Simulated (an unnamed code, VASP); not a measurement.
Timings for WP: PBE, r²SCAN and more

The system is a crystal of composition WP. A run at the r²SCAN level (4 atoms, 10×10×8 k mesh) finished in 5.8 min in VASP, with 1 MPI rank on an AMD EPYC (Zen 5).

Cell: 4 atoms, space group P6_3/mmc, edges of 3.231, 3.231 and 6.470 Å, angles of 90°, 90° and 120°, 14.63 Å³ per atom. Single points with forces and stress, run with VASP 6.6.1. Settings: a 10×10×8 k mesh; no spin polarisation.

Method  Basis                  Gap (eV)  Pressure (GPa)  Wall time  Hardware                                 Notes
PBE     PAW (P, W_sv), 500 eV  none      0.1             37 s       1 MPI rank, Intel Xeon (Emerald Rapids)
PBEsol  PAW (P, W_sv), 500 eV  none      −6.2            34 s       1 MPI rank, Intel Xeon (Emerald Rapids)
r²SCAN  PAW (P, W_sv), 550 eV  none      −3.2            5.8 min    1 MPI rank, AMD EPYC (Zen 5)             also fields on a grid

No ratio to PBE is drawn for r²SCAN, since the runs differ in hardware and settings. The time of r²SCAN includes a first step with PBE, which took 74 s.

Starting cell: 4 atoms, space group P6_3/mmc, edges of 3.550, 3.550 and 5.071 Å, angles of 90°, 90° and 120°, 13.83 Å³ per atom. Relaxation of cell and atoms, computed with the unnamed code. Settings: plane waves to 500 eV with PAW; a 6×6×4 k mesh; no spin polarisation; r²SCAN. Result: relaxed volume 14.45 Å³/atom, no gap.

Each step of the r²SCAN (VASP) run was launched with:
    mpirun -np 1 vasp_std > vasp.out

Each time is the wall time of a single run on a host shared with other jobs, which makes it rough. Results belong to these settings; their convergence is not shown here.
